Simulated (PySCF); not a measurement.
# Timings for C4H17N3Si4: mPW1PW91 and B3LYP

C4H17N3Si4 (SMILES C=C[SiH]1N[SiH]([SiH3])N[Si](C)(C)N1) has 28 atoms, and is taken here as neutral and with spin multiplicity 1. A run at the B3LYP/def2-SVP level (255 basis functions) finished in 37 s in PySCF, on 1 thread of an Arm Neoverse V1.

Neighbour distances include: Si–Si 2.31 Å, Si–N 1.72 to 1.74 Å, Si–C 1.89 to 1.91 Å, C–C 1.32 Å. NMR calculation, run with PySCF 2.14.0 (with in-house routines). Settings: pcSseg-1 (300 functions); density fitting; continuum solvent, tetrahydrofuran. mPW1PW91 took 98 s on 1 thread of an Arm Neoverse V1. Result: mean C shielding 111.8 ppm, mean H shielding 29.24 ppm, HOMO–LUMO gap 6.46 eV.

The geometry is the same as above. Single point, run with PySCF 2.14.0 (with in-house routines). Settings: def2-SVP (255 functions); density fitting; continuum solvent, tetrahydrofuran. B3LYP took 37 s on 1 thread of an Arm Neoverse V1. Result: energy −1484.52541 hartree, HOMO–LUMO gap 6.06 eV, dipole 1.10 D.

Times are wall-clock times, each measured once on a host shared with other jobs, which makes it rough. Results belong to these settings; their convergence is not shown here.
